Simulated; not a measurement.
# WF at 11 levels of theory: results, times and hardware

WF has 2 atoms, and is taken here with a charge of +1 and with spin multiplicity 5, which need not be its ground state. A run at the CCSD(T)/def2-QZVPP level (138 basis functions) took 60 s, on one NVIDIA H100 GPU and 2 threads of an AMD EPYC 7R13 (Zen 3). Every run below took under five minutes.

Neighbour distances: W–F 1.84 Å. Single points, computed with an electronic-structure code. Settings: core potential.

| Method | Basis | Energy (hartree) | Correlation energy (hartree) | Wall time | Hardware | Notes |
| --- | --- | --- | --- | --- | --- | --- |
| PBE | def2-SVP (46 functions) | −166.40989 | – | 7.0 s | 1 thread, Arm Neoverse V2 | unrestricted |
| r²SCAN | def2-SVP (46 functions) | −166.46735 | – | 20 s | 1 thread, Arm Neoverse V2 | unrestricted |
| HF | def2-SVP (46 functions) | −165.47084 | – | 1.4 s | 1 thread, Arm Neoverse V2 | unrestricted |
| B3LYP | def2-SVP (46 functions) | −166.48410 | – | 6.0 s | 1 thread, Arm Neoverse V2 | unrestricted |
| PBE0 | def2-SVP (46 functions) | −166.36277 | – | 5.5 s | 1 thread, Arm Neoverse V2 | unrestricted |
| ωB97M-V | def2-SVP (46 functions) | −166.34919 | – | 26 s | 1 thread, Arm Neoverse V2 | unrestricted |
| B2PLYP | def2-SVP (46 functions) | −166.19326 | – | 7.0 s | 1 thread, Arm Neoverse V2 | 5 frozen orbitals; unrestricted |
| RPA@PBE | def2-SVP (46 functions) | −165.85613 | −0.42456 | 11 s | 1 thread, Arm Neoverse V2 | 5 frozen orbitals; unrestricted |
| SC-NEVPT2(6,7) | def2-SVP (46 functions) | −165.71570 | – | 6.5 s | 1 thread, Arm Neoverse V2 | frozen core; restricted open-shell; also forces |
| CCSD(T) | def2-SVP (46 functions) | −165.73582 | −0.26498 | 8.0 s | 1 thread, Arm Neoverse V2 | 5 frozen orbitals; unrestricted |
| CCSD(T) | def2-QZVPP (138 functions) | −165.99820 | −0.37893 | 60 s | 1 × NVIDIA H100 + 2 threads, AMD EPYC 7R13 (Zen 3) | 5 frozen orbitals; unrestricted |
| CCSDT(Q) | def2-SVP (46 functions) | −165.73735 | −0.26651 | 44 s | 1 thread, Arm Neoverse V2 | 5 frozen orbitals; unrestricted |

No ratio to PBE/def2-SVP is drawn for the higher levels, because of different hardware or settings or searches for a lower state. CCSDT(Q)/def2-SVP lies 1.53 millihartree below CCSD(T)/def2-SVP.

The CCSD(T)/def2-QZVPP run was launched with `dft run in.yaml --threads 2 --pin off --events-out ev --progress --plain --max-ram 24576MiB --backend cuda --devices 0, --max-vram 18GiB`.

Times are wall-clock times, each measured once on a host shared with other jobs, which makes it rough. Other jobs may have used the GPU too. The times of the program are those of a development build of December 2026. Unless noted, its times include a search for a lower state from other starts. Results belong to these settings; their convergence is not shown here.
